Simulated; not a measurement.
# What LDA and CCSD(T) cost for C2H6F2OSi

C2H6F2OSi (SMILES COC(F)(F)[SiH3]) has 12 atoms, and is taken here as neutral and with spin multiplicity 1. A run at the CCSD(T)/def2-TZVPP level (281 basis functions) needed 3.3 min, on 4 threads of an Intel Xeon Platinum 8488C (Sapphire Rapids). Every run below took under five minutes.

Neighbour distances include: Si–C 1.93 Å, C–F 1.37 Å, C–O 1.35 to 1.43 Å, Si–H 1.48 Å. Single points, run with an electronic-structure code. Each run used 4 threads of an Intel Xeon Platinum 8488C (Sapphire Rapids).

| Method | Basis | Energy (hartree) | Correlation energy (hartree) | HOMO–LUMO gap (eV) | Dipole (D) | Wall time | Notes |
| --- | --- | --- | --- | --- | --- | --- | --- |
| LDA | def2-TZVPP (281 functions) | −640.66711 | – | 6.85 | – | 1.2 s |  |
| BLYP-D4 | def2-TZVPP (281 functions) | −644.31805 | – | 6.94 | – | 1.7 s |  |
| B97M-V | def2-TZVPP (281 functions) | −644.19984 | – | 7.59 | – | 6.0 s |  |
| r²SCAN-D4 | def2-TZVPP (281 functions) | −644.18148 | – | 7.71 | 1.12 | 3.6 s | also forces |
| HSE06-D4 | def2-TZVPP (281 functions) | −643.86623 | – | 8.65 | – | 3.0 s |  |
| LC-ωPBE | def2-TZVPP (281 functions) | −644.08307 | – | 14.35 | – | 2.3 s |  |
| PBE0-D4 | def2-TZVPP (281 functions) | −643.88933 | – | 9.43 | – | 2.6 s |  |
| PBE-QIDH | def2-TZVPP (281 functions) | −643.75172 | – | – | – | 5.0 s | 10 frozen orbitals |
| MP2 | def2-QZVPP (535 functions) | −643.36798 | −1.29192 | – | – | 22 s | 10 frozen orbitals |
| RPA@PBE | def2-TZVPP (281 functions) | −643.87446 | −1.90627 | – | – | 4.9 s | 10 frozen orbitals |
| CCSD(T) | def2-TZVPP (281 functions) | −643.32674 | −1.27534 | – | – | 3.3 min | 10 frozen orbitals |

On like hardware and at like settings, PBE-QIDH/def2-TZVPP took about 4.2 times as long as LDA/def2-TZVPP, RPA@PBE/def2-TZVPP about 4.1 times and CCSD(T)/def2-TZVPP about 170 times. No ratio to LDA/def2-TZVPP is drawn for r²SCAN-D4/def2-TZVPP or MP2/def2-QZVPP, since the runs differ in settings.

The CCSD(T)/def2-TZVPP run was launched with `dft run in.yaml --threads 4 --pin off --events-out ev --progress --plain --max-ram 10444MiB`.

Each time is the wall time of a single run on a shared host, where other jobs can slow it. The times of the program are those of a development build of December 2026. Unless noted, its times include a search for a lower state from other starts. Results belong to these settings; their convergence is not shown here.
